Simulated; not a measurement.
# How long does PBE0 take for CHAgO2?

CHAgO2 has 5 atoms, and is taken here with a charge of −1 and with spin multiplicity 2. A run at the PBE0-D4/def2-TZVPD level (166 basis functions) took 4.6 s, on 4 threads of an AMD EPYC 7B13 (Zen 3), building on an earlier run. Every run below took under ten seconds.

Neighbour distances: Ag–O 1.97 Å, Ag–C 1.97 Å, C–O 1.13 Å, O–H 0.96 Å. Single points, run with an electronic-structure code. Settings: def2-TZVPD (166 functions); unrestricted; no search from other starts; core potential; started from an earlier run. Each run used 4 threads of an AMD EPYC 7B13 (Zen 3).
- PBE-D4: 3.4 s; energy −336.06499 hartree
- r²SCAN-D4: 8.5 s; energy −336.20346 hartree
- PBE0-D4: 4.6 s; energy −336.02769 hartree

No ratio to PBE-D4 is drawn for r²SCAN-D4 or PBE0-D4, because of a start from an earlier run. The highest filled level lies above zero in at least one run, where the extra charge is then held only by the finite basis.

The PBE0-D4 run was launched with `dft run in.yaml --threads 4 --pin off --events-out ev --progress --plain --max-ram 3916MiB`.

Times are wall-clock times, each measured once on a shared host, where other jobs can slow it. The program was a development build of December 2026, and later builds may differ in speed. The results hold for the settings shown, and need not be converged.
